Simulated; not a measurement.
Timings for CH3Cl2FMoO2: HF and r²SCAN

CH3Cl2FMoO2 has 10 atoms, and is taken here as neutral and with spin multiplicity 3, which need not be its ground state. A run at the r²SCAN-D4/def2-SVP level (138 basis functions) took 11 s, on 2 threads of an Arm Neoverse V2. Every run below took under a minute.

Neighbour distances include: Mo–Cl 2.25 Å, Mo–O 1.90 to 2.21 Å, Mo–C 1.90 Å, C–Cl 1.64 Å. No bond of normal length joins CH2Cl2MoO2 and HF, which come within 2.20 Å. Single points, run with an electronic-structure code. Settings: unrestricted. Each one ran with 2 threads of an Arm Neoverse V2.

Method     Basis                     Energy (hartree)  Wall time  Notes
r²SCAN-D4  def2-SVP (138 functions)  −1278.00390       11 s       no search from other starts; core potential
HF         STO-3G (68 functions)     −5129.91261       23 s

No cost ratio is given, since the runs differ in settings. ⟨S²⟩ of the unrestricted determinant reaches 2.65, against 2.00 for a pure spin state.

The r²SCAN-D4/def2-SVP run was launched with:
    dft run input.yaml --threads 2 --pin off --max-ram 6090MiB --events-out events.jsonl --progress --plain --runs-dir runs

Each time is the wall time of a single run on a host shared with other jobs, which makes it rough. The times of the program are those of a development build of December 2026. Unless noted, its times include a search for a lower state from other starts. Results belong to these settings; their convergence is not shown here.
